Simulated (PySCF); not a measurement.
# Timings for C3H4OS: PBE, B3LYP and more

C3H4OS (SMILES C#CS(C)=O) has 9 atoms, and is taken here as neutral and with spin multiplicity 1. A run at the B3LYP/def2-SVP level (94 basis functions) needed 70 s in PySCF, on 1 thread of an Intel Xeon at 2.5 GHz (Skylake/Cascade Lake).

Neighbour distances: S–O 1.47 Å, C–S 1.73 to 1.80 Å, C–C 1.20 Å, C–H 1.07 to 1.09 Å. Single points with forces, run with PySCF 2.14.0. Settings: def2-SVP (94 functions). Each run used 1 thread of an Intel Xeon at 2.5 GHz (Skylake/Cascade Lake).
- PBE: 66 s; energy −589.32351 hartree, HOMO–LUMO gap 3.99 eV, dipole 3.37 D
- SVWN5: 42 s; energy −586.74303 hartree, HOMO–LUMO gap 3.88 eV, dipole 3.44 D
- HF: 18 s; energy −587.89091 hartree, HOMO–LUMO gap 13.71 eV, dipole 4.48 D
- B3LYP: 70 s; energy −589.73661 hartree, HOMO–LUMO gap 5.95 eV, dipole 3.65 D
- PBE0: 67 s; energy −589.35949 hartree, HOMO–LUMO gap 6.39 eV, dipole 3.73 D

With matching settings and hardware, PBE0 took about as long as PBE.

The B3LYP run was launched with `OMP_NUM_THREADS=1 python job.py`.

Each time is the wall time of a single run on a host shared with other jobs, which makes it rough. Results belong to these settings; their convergence is not shown here.
